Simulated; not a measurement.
# What PBE and CCSDT(Q) cost for Ge2Si

Ge2Si has 3 atoms, and is taken here with a charge of +1 and with spin multiplicity 4, which need not be its ground state. A run at the CCSDT(Q)/cc-pVDZ level (72 basis functions) needed 1.7 min, on 1 thread of an Arm Neoverse V1.

Neighbour distances: Ge–Si 2.29 Å. Single points, run with an electronic-structure code. Settings: cc-pVDZ (72 functions). Each run used 1 thread of an Arm Neoverse V1.

| Method | Energy (hartree) | Correlation energy (hartree) | Wall time | Notes |
| --- | --- | --- | --- | --- |
| PBE | −4442.29755 | – | 16 s | unrestricted |
| revPBE | −4442.69837 | – | 16 s | unrestricted |
| r²SCAN | −4443.00791 | – | 55 s | unrestricted; also forces |
| HF | −4439.27981 | – | 17 s | unrestricted |
| B3LYP | −4443.17264 | – | 13 s | unrestricted |
| PBE0 | −4442.41960 | – | 9.5 s | unrestricted; also forces |
| ωB97X-V | −4442.60507 | – | 35 s | unrestricted |
| B2PLYP | −4442.10558 | – | 10 s | 33 frozen orbitals; unrestricted |
| RPA@PBE | −4439.58870 | −0.35537 | 28 s | 33 frozen orbitals; unrestricted |
| SC-NEVPT2(11,11) | −4439.46172 | – | 68 s | frozen core; restricted open-shell |
| CCSD(T) | −4439.53219 | −0.25238 | 2.0 min | 23 frozen orbitals; unrestricted |
| CCSDT(Q) | −4439.50039 | −0.22058 | 1.7 min | 33 frozen orbitals; unrestricted |

No ratio to PBE is drawn for the higher levels, because of different settings or searches for a lower state.

The CCSDT(Q) run was launched with `dft run in.yaml --threads 1 --pin off --events-out ev --progress --plain --max-ram 2393MiB`.

Times are wall-clock times, each measured once on a shared host, where other jobs can slow it. The times of the program are those of a development build of December 2026. Unless noted, its times include a search for a lower state from other starts. The results hold for the settings shown, and need not be converged.
